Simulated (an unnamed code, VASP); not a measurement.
# InGa2N3: results and run times by method

The system is a crystal of composition InGa2N3. A relaxation of cell and atoms at the r²SCAN+rVV10 level (6 atoms, 6×6×8 k mesh) took 51 min in VASP, with 1 MPI rank on an AMD EPYC (Zen 5).

Starting cell: 6 atoms, space group Cmmm, edges of 5.880, 5.880 and 2.905 Å, angles of 90°, 90° and 128.2°, 13.15 Å³ per atom. Relaxation of cell and atoms, run with VASP 6.6.1. Settings: plane waves to 600 eV with PAW (Ga_d, In_d, N); a 6×6×8 k mesh; no spin polarisation. r²SCAN+rVV10 took 51 min with 1 MPI rank on an AMD EPYC (Zen 5). Result: relaxed volume 13.15 Å³/atom, no gap.

The time of r²SCAN+rVV10 includes a first step with PBE, which took 2.4 min.

Starting cell: 6 atoms, space group P1, edges of 5.854, 5.824 and 2.883 Å, angles of 89°, 91° and 127.5°, 12.99 Å³ per atom. Relaxation of cell and atoms, computed with the unnamed code. Settings: plane waves to 420 eV with PAW; a 4×4×6 k mesh; no spin polarisation; PBEsol. Result: relaxed volume 13.84 Å³/atom, gap 0.34 eV.

Each step of the r²SCAN+rVV10 run was launched with `mpirun -np 1 vasp_std > vasp.out`.

Each time is the wall time of a single run on a host shared with other jobs, which makes it rough. The unnamed code was a development build of December 2026. Gaps are read on the k mesh, which can miss the band edges. Results belong to these settings; their convergence is not shown here.
